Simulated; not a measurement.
# How long does CCSD(T) take for C4H8BF?

C4H8BF (SMILES BC1CCC1F) has 14 atoms, and is taken here as neutral and with spin multiplicity 1. A run at the CCSD(T)/def2-SVP level (124 basis functions) needed 48 s, on 2 threads of an AMD EPYC (Zen 3). Every run below took under a minute.

Neighbour distances include: C–F 1.37 Å, C–C 1.53 to 1.55 Å, B–C 1.55 Å, C–H 1.10 to 1.11 Å. Single points, run with an electronic-structure code. Each one ran with 2 threads of an AMD EPYC (Zen 3).
- MP2 (def2-TZVPP, 298 functions; 6 frozen orbitals): 22 s; energy −281.32697 hartree, correlation energy −1.01921 hartree
- CCSD(T) (def2-SVP, 124 functions; 6 frozen orbitals): 48 s; energy −280.88965 hartree, correlation energy −0.90301 hartree

No cost ratio is given, since the runs differ in settings.

Another geometry was used too. Neighbour distances include: C–F 1.38 Å, C–C 1.53 to 1.55 Å, B–C 1.56 Å, C–H 1.09 to 1.10 Å. Single point, run with an electronic-structure code. Settings: def2-SVP (124 functions); no search from other starts. r²SCAN-D4 took 7.5 s on 2 threads of an AMD EPYC (Zen 3). Result: energy −281.49900 hartree, HOMO–LUMO gap 5.07 eV.

The CCSD(T)/def2-SVP run was launched with `dft run input.yaml --threads 2 --pin off --max-ram 5220MiB --events-out events.jsonl --progress --plain --runs-dir runs`.

Each time is the wall time of a single run on a host shared with other jobs, which makes it rough. The program was a development build of December 2026, and later builds may differ in speed. Unless noted, its times include a search for a lower state from other starts. Results belong to these settings; their convergence is not shown here.
